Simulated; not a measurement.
# The cost of calculations on C2H6SSi2

C2H6SSi2 (SMILES C#C[SiH2]S[SiH3]) has 11 atoms, and is taken here as neutral and with spin multiplicity 1. A run at the CCSD(T)/def2-TZVPP level (272 basis functions) finished in 1.9 min, on 4 threads of an Arm Neoverse V2. Every run below took under five minutes.

Neighbour distances include: Si–S 2.13 to 2.14 Å, Si–C 1.82 Å, C–C 1.21 Å, Si–H 1.48 to 1.49 Å. Single points, computed with an electronic-structure code. Each run used 4 threads of an Arm Neoverse V2.

| Method | Basis | Energy (hartree) | Correlation energy (hartree) | HOMO–LUMO gap (eV) | Dipole (D) | Wall time | Notes |
| --- | --- | --- | --- | --- | --- | --- | --- |
| PBE-D4 | def2-TZVPP (272 functions) | −1056.46977 | – | 4.74 | 1.32 | 2.4 s | also forces |
| r²SCAN-D4 | def2-TZVPP (272 functions) | −1056.91799 | – | 5.26 | 1.43 | 4.8 s | also forces |
| B3LYP-D4 | def2-TZVPP (272 functions) | −1057.12840 | – | 6.40 | 1.39 | 4.8 s | also forces |
| PBE0-D4 | def2-TZVPP (272 functions) | −1056.56827 | – | 6.82 | – | 3.3 s |  |
| ωB97X-V | def2-TZVPP (272 functions) | −1056.86984 | – | 11.26 | – | 7.5 s |  |
| B2PLYP | def2-TZVPP (272 functions) | −1056.60710 | – | – | – | 5.5 s | 17 frozen orbitals |
| MP2 | def2-QZVPP (504 functions) | −1055.49870 | −0.77804 | – | – | 19 s | 17 frozen orbitals |
| CCSD(T) | def2-TZVPP (272 functions) | −1055.50598 | −0.81764 | – | – | 1.9 min | 17 frozen orbitals |

With matching settings and hardware, r²SCAN-D4/def2-TZVPP took about 2.0 times as long as PBE-D4/def2-TZVPP, and B3LYP-D4/def2-TZVPP about 2.0 times. No ratio to PBE-D4/def2-TZVPP is drawn for the other higher levels, since the runs differ in settings.

The CCSD(T)/def2-TZVPP run was launched with `dft run in.yaml --threads 4 --pin off --events-out ev --progress --plain --max-ram 10444MiB`.

Times are wall-clock times, each measured once on a host shared with other jobs, which makes it rough. The program was a development build of December 2026, and later builds may differ in speed. Unless noted, its times include a search for a lower state from other starts. Results belong to these settings; their convergence is not shown here.
